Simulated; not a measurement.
# InGa7As8 at 2 levels of theory: results, times and hardware

The system is a periodic cell of composition InGa7As8. A run at the HSE06 level (64 atoms, 1×1×1 k mesh) finished in 35 s, on one NVIDIA GB200 GPU and 8 threads of an Arm Neoverse V2. Every run below took under a minute.

Cell: 64 atoms, edges of 11.425 Å, angles of 90°, 23.30 Å³ per atom. Single point with forces, populations and analysis of states, run with an electronic-structure code. Settings: plane waves to 420 eV with PAW; a 1×1×1 k mesh; no spin polarisation. HSE06 took 35 s on one NVIDIA GB200 GPU and 8 threads of an Arm Neoverse V2. Result: gap 1.21 eV, largest force 0.071 eV/Å.

Starting cell: 64 atoms, space group P1, edges of 11.423 Å, angles of 90°, 23.29 Å³ per atom. Relaxation of the atoms and part of the cell, run with an electronic-structure code. Further output: populations. Settings: plane waves to 420 eV with PAW; a 1×1×1 shifted k mesh; no spin polarisation; symmetry off. PBEsol took 5.2 s on one NVIDIA GB200 GPU and 8 threads of an Arm Neoverse V2. Result: relaxed volume 23.30 Å³/atom, gap 1.18 eV.

The HSE06 run was launched with `dft run in.yaml --threads 8 --pin off --max-ram 118750MiB --runs-dir r --events-out ev --progress --plain --backend cuda --devices 0, --max-vram 170GiB`.

Each time is the wall time of a single run on a host shared with other jobs, which makes it rough. Other jobs may have used the GPU too. The times of the program are those of a development build of December 2026. Gaps are read on the k mesh, which can miss the band edges. Results belong to these settings; their convergence is not shown here.
